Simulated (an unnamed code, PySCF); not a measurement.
# C3H9PSi at 7 levels of theory: results, times and hardware

C3H9PSi (SMILES C[Si]1(P)CC1) has 14 atoms, and is taken here as neutral and with spin multiplicity 1.

Neighbour distances include: Si–P 2.24 Å, Si–C 1.86 to 1.87 Å, C–C 1.54 Å, P–H 1.43 Å. NMR calculations, run with PySCF 2.14.0 (with in-house routines). Settings: pcSseg-1 (144 functions); density fitting.

| Method | Mean C shielding (ppm) | Mean H shielding (ppm) | HOMO–LUMO gap (eV) | Wall time | Hardware |
| --- | --- | --- | --- | --- | --- |
| BLYP | 175.4 | 30.57 | 5.17 | 17 s | 1 thread, Intel Xeon Platinum 8488C (Sapphire Rapids) |
| PBE | 180.0 | 30.36 | 5.20 | 17 s | 1 thread, Intel Xeon Platinum 8488C (Sapphire Rapids) |
| B3LYP | 180.7 | 30.63 | 6.77 | 12 s | 1 thread, Intel Xeon Platinum 8488C (Sapphire Rapids) |
| PBE0 | 186.0 | 30.49 | 7.19 | 11 s | 1 thread, Arm Neoverse V1 |

At the same numerical settings on the same kind of machine, B3LYP took about 0.69 times as long as PBE. A ratio under one can come from fewer iterations or a quieter host. No ratio to PBE is drawn for PBE0, since the runs differ in hardware.

Another geometry was used too. Neighbour distances include: Si–P 2.26 Å, Si–C 1.87 to 1.88 Å, C–C 1.55 Å, P–H 1.43 Å. Single points, run with the unnamed code. Hardware for each run: 2 threads of an Intel Xeon at 2.7 GHz.

| Method | Basis | Energy (hartree) | Correlation energy (hartree) | Notes |
| --- | --- | --- | --- | --- |
| MP2 | def2-TZVPP (303 functions) | −749.35463 | −0.80120 | 13 frozen orbitals |
| CCSD(T) | def2-SVP (123 functions) | −748.94253 | −0.74088 | 13 frozen orbitals |

Another geometry was used too. Neighbour distances include: Si–P 2.24 Å, Si–C 1.89 to 1.91 Å, C–C 1.54 Å, P–H 1.39 Å. Single point, computed with the unnamed code. Settings: def2-SVP (123 functions); no search from other starts. r²SCAN-D4 result: energy −750.14724 hartree.

The CCSD(T)/def2-SVP run was launched with `dft run input.yaml --threads 2 --pin off --max-ram 4350MiB --events-out events.jsonl --progress --plain --runs-dir runs`.

Each time is the wall time of a single run on a host shared with other jobs, which makes it rough. The results hold for the settings shown, and need not be converged.
